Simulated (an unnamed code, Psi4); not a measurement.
What PBE0 cost for CH3LiS

CH3LiS has 6 atoms, and is taken here with a charge of −1 and with spin multiplicity 2. A run at the PBE0/def2-TZVPD level (127 basis functions) finished in 8.1 s in the unnamed code, on 1 thread of an AMD EPYC (Zen 3).

Neighbour distances: C–S 1.83 Å, Li–S 2.14 Å, C–H 1.10 Å. Single point, computed with the unnamed code. Settings: def2-TZVPD (127 functions); unrestricted; no search from other starts. PBE0 took 8.1 s on 1 thread of an AMD EPYC (Zen 3). Result: energy −445.48621 hartree.

Another geometry was used too. Neighbour distances: C–S 1.82 Å, Li–S 2.13 Å, C–H 1.09 Å. Single point, computed with Psi4 1.11. Settings: pcseg-0 (34 functions); unrestricted; ZORA; density fitting; density fitting for correlation; DSD-PBEPBE (no frozen orbitals). Result: energy −446.14352 hartree.

The highest filled level lies above zero in at least one run, where the extra charge is then held only by the finite basis.

The PBE0/def2-TZVPD run was launched with:
    dft run input.yaml --threads 1 --pin off --max-ram 2610MiB --events-out events.jsonl --progress --plain --runs-dir runs

Times are wall-clock times, each measured once on a host shared with other jobs, which makes it rough. The unnamed code was a development build of December 2026, and later builds may differ in speed. The results hold for the settings shown, and need not be converged.
